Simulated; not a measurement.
Be2Se3: results and run times by method

Be2Se3 has 5 atoms, and is taken here as neutral and with spin multiplicity 1. A run at the MP2/def2-TZVP level (182 basis functions) finished in 11 s, on 4 threads of an Arm Neoverse V1, building on an earlier run.

Neighbour distances: Be–Se 1.99 to 2.04 Å. Single points, computed with an electronic-structure code. Settings: no search from other starts. Each one ran with 4 threads of an Arm Neoverse V1.

Method     Basis                      Energy (hartree)  Correlation energy (hartree)  HOMO–LUMO gap (eV)  Dipole (D)  Wall time  Notes
PBE-D4     def2-TZVP (182 functions)  −7233.10730       –                             –                   1.59        3.0 s      started from an earlier run; also forces
B97M-V     def2-TZVP (182 functions)  −7232.96167       –                             –                   –           9.0 s      started from an earlier run
r²SCAN-D4  def2-TZVP (182 functions)  −7234.18533       –                             –                   –           7.5 s      started from an earlier run
HF         STO-3G (64 functions)      −7149.64057       –                             3.32                –           0.80 s
BHLYP-D4   def2-TZVP (182 functions)  −7234.16762       –                             1.56                –           11 s       started from an earlier run
LC-ωPBE    def2-TZVP (182 functions)  −7233.12218       –                             2.99                –           7.0 s      started from an earlier run
PBE0-D4    def2-TZVP (182 functions)  −7233.32086       –                             0.87                –           13 s       started from an earlier run
MP2        def2-TZVP (182 functions)  −7229.82963       −1.00312                      –                   –           11 s       27 frozen orbitals; started from an earlier run

No ratio to PBE-D4/def2-TZVP is drawn for the higher levels, since the runs differ in settings.

The MP2/def2-TZVP run was launched with:
    dft run in.yaml --threads 4 --pin off --events-out ev --progress --plain --max-ram 4787MiB

Times are wall-clock times, each measured once on a shared host, where other jobs can slow it. The times of the program are those of a development build of December 2026. Results belong to these settings; their convergence is not shown here.
